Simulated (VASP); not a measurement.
# Si7C: results and run times by method

The system is a periodic cell of composition Si7C. A run at the HSE06 level (64 atoms, 1×1×1 k mesh) needed 26 min in VASP, with 1 MPI rank on an Intel Xeon (Emerald Rapids).

Cell: 64 atoms, space group P1, edges of 10.335 Å, angles of 90°, 17.25 Å³ per atom. Single points with forces and stress, run with VASP 6.6.1. Settings: plane waves to 520 eV with PAW (C, Si); no spin polarisation.
- PBEsol (1×1×1 shifted mesh): 4.5 min with 1 MPI rank on an Intel Xeon 6975P-C (Granite Rapids); gap 0.64 eV, pressure 0.1 GPa, largest force 0.021 eV/Å
- HSE06 (1×1×1 mesh; PRECFOCK = Fast): 26 min with 1 MPI rank on an Intel Xeon (Emerald Rapids); gap 0.68 eV, pressure 0.0 GPa, largest force 0.330 eV/Å

No ratio is drawn from the two times, since the runs differ in hardware and settings. The time of HSE06 includes a first step with PBE, which took 5.7 min.

Each step of the HSE06 run was launched with `mpirun -np 1 vasp_gam > vasp.out`.

Times are wall-clock times, each measured once on a host shared with other jobs, which makes it rough. Gaps are read on the k mesh, which can miss the band edges. The results hold for the settings shown, and need not be converged.
